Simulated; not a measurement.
# What PBE and r²SCAN cost for MgSb2P2H2O10

The system is a periodic cell of composition MgSb2P2H2O10. A run at the r²SCAN level (17 atoms, 5×4×4 k mesh) finished in 2.1 min, on 1 thread of an Arm Neoverse V2. Every run below took under five minutes.

Cell: 17 atoms, space group P-1, edges of 5.339, 5.927 and 7.778 Å, angles of 111.5°, 106.3° and 91.1°, 12.81 Å³ per atom. Single points with forces, stress, populations and field gradients, run with an electronic-structure code. Settings: a 5×4×4 k mesh; no spin polarisation. Hardware for each run: 1 thread of an Arm Neoverse V2.
- PBE (plane waves to 420 eV with PAW): 53 s; gap 2.54 eV, pressure 0.6 GPa, largest force 0.128 eV/Å
- r²SCAN (plane waves to 500 eV with PAW; also fields on a grid): 2.1 min; gap 2.83 eV, pressure −4.0 GPa, largest force 0.567 eV/Å

No ratio is drawn from the two times, since the runs differ in settings.

The r²SCAN run was launched with `dft run input.yaml --threads 1 --pin off --max-ram 2560MiB --backend cpu --events-out ev --progress --plain --runs-dir out`.

Times are wall-clock times, each measured once on a shared host, where other jobs can slow it. The program was a development build of December 2026, and later builds may differ in speed. Gaps are read on the k mesh, which can miss the band edges. The results hold for the settings shown, and need not be converged.
